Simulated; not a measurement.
Ge5Te at 3 levels of theory: results, times and hardware

Ge5Te has 6 atoms, and is taken here as neutral and with spin multiplicity 3, which need not be its ground state. A run at the PBE0-D4/def2-SVP level (186 basis functions) needed 28 s, on 4 threads of an Arm Neoverse V1.

Neighbour distances: Ge–Te 2.65 to 2.88 Å, Ge–Ge 2.40 to 2.92 Å. Single points, run with an electronic-structure code. Settings: def2-SVP (186 functions); unrestricted; no search from other starts; core potential. Each one ran with 4 threads of an Arm Neoverse V1.

Method     Energy (hartree)  Wall time  Notes
PBE-D4     −10650.29052      9.0 s      started from an earlier run
r²SCAN-D4  −10651.90577      23 s       started from an earlier run
PBE0-D4    −10650.54202      28 s

No ratio to PBE-D4 is drawn for r²SCAN-D4 or PBE0-D4, because of different settings or a start from an earlier run.

The PBE0-D4 run was launched with:
    dft run in.yaml --threads 4 --pin off --events-out ev --progress --plain --max-ram 4787MiB

Times are wall-clock times, each measured once on a shared host, where other jobs can slow it. The times of the program are those of a development build of December 2026. The results hold for the settings shown, and need not be converged.
